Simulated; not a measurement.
# How long does r²SCAN take for C3H5BF2O2?

C3H5BF2O2 (SMILES FCC1COB(F)O1) has 13 atoms, and is taken here as neutral and with spin multiplicity 1. A run at the r²SCAN-D4/def2-SVP level (137 basis functions) took 2.5 s, on 2 threads of an Intel Xeon at 2.7 GHz. Every run below took under ten seconds.

Neighbour distances include: C–F 1.37 Å, C–O 1.42 Å, B–F 1.31 Å, B–O 1.35 to 1.36 Å. Single points, computed with an electronic-structure code. Each run used 2 threads of an Intel Xeon at 2.7 GHz.
- r²SCAN-D4 (def2-SVP, 137 functions; no search from other starts): 2.5 s; energy −491.84135 hartree
- HF (STO-3G, 45 functions): 0.43 s; energy −483.45616 hartree

No ratio is drawn from the two times, since the runs differ in settings.

The r²SCAN-D4/def2-SVP run was launched with `dft run input.yaml --threads 2 --pin off --max-ram 5220MiB --events-out events.jsonl --progress --plain --runs-dir runs`.

Times are wall-clock times, each measured once on a host shared with other jobs, which makes it rough. The times of the program are those of a development build of December 2026. Unless noted, its times include a search for a lower state from other starts. Results belong to these settings; their convergence is not shown here.
